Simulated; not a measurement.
# How long does r²SCAN take for Ti2MoSi6?

The system is a crystal of composition Ti2MoSi6. A run at the r²SCAN level (9 atoms, 10×10×10 k mesh) finished in 9.2 min, on 1 thread of an AMD EPYC (Zen 3). Every run below took under ten minutes.

Cell: 9 atoms, space group Fmmm, edges of 7.967, 7.228 and 4.645 Å, angles of 81.1°, 63.7° and 35.2°, 14.04 Å³ per atom. Single points with forces, stress, bands on a path, DOS, Bader charges and populations, computed with an electronic-structure code. Settings: a 10×10×10 k mesh; no spin polarisation. Hardware for each run: 1 thread of an AMD EPYC (Zen 3).
- PBE (plane waves to 420 eV with PAW; also fields on a grid): 6.2 min; no gap, pressure 0.0 GPa, largest force 0.003 eV/Å
- r²SCAN (plane waves to 500 eV with PAW): 9.2 min; no gap, pressure −2.8 GPa, largest force 0.050 eV/Å

No ratio is drawn from the two times, since the runs differ in settings.

The r²SCAN run was launched with `dft run input.yaml --threads 1 --pin off --max-ram 2560MiB --backend cpu --events-out ev --progress --plain --runs-dir out`.

Each time is the wall time of a single run on a shared host, where other jobs can slow it. The program was a development build of December 2026, and later builds may differ in speed. The results hold for the settings shown, and need not be converged.
